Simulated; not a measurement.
# What PBE and PBE0 cost for Pb2H6O5

Pb2H6O5 has 13 atoms, and is taken here with a charge of −1 and with spin multiplicity 2. A run at the PBE0-D4/def2-TZVPD level (366 basis functions) needed 36 s, on 4 threads of an Arm Neoverse V2, building on an earlier run.

Neighbour distances: Pb–O 2.19 to 2.36 Å, O–H 0.96 to 0.98 Å. No bond of normal length joins Pb2H4O4 and H2O, which come within 1.84 Å. Single points, computed with an electronic-structure code. Settings: def2-TZVPD (366 functions); unrestricted; no search from other starts; core potential; started from an earlier run. Each one ran with 4 threads of an Arm Neoverse V2.

| Method | Energy (hartree) | Wall time |
| --- | --- | --- |
| PBE-D4 | −765.53760 | 15 s |
| PBE0-D4 | −765.44638 | 36 s |

No cost ratio is given, because of a start from an earlier run. The highest filled level lies above zero in at least one run, where the extra charge is then held only by the finite basis.

The PBE0-D4 run was launched with `dft run in.yaml --threads 4 --pin off --events-out ev --progress --plain --max-ram 8704MiB`.

Each time is the wall time of a single run on a shared host, where other jobs can slow it. The program was a development build of December 2026, and later builds may differ in speed. The results hold for the settings shown, and need not be converged.
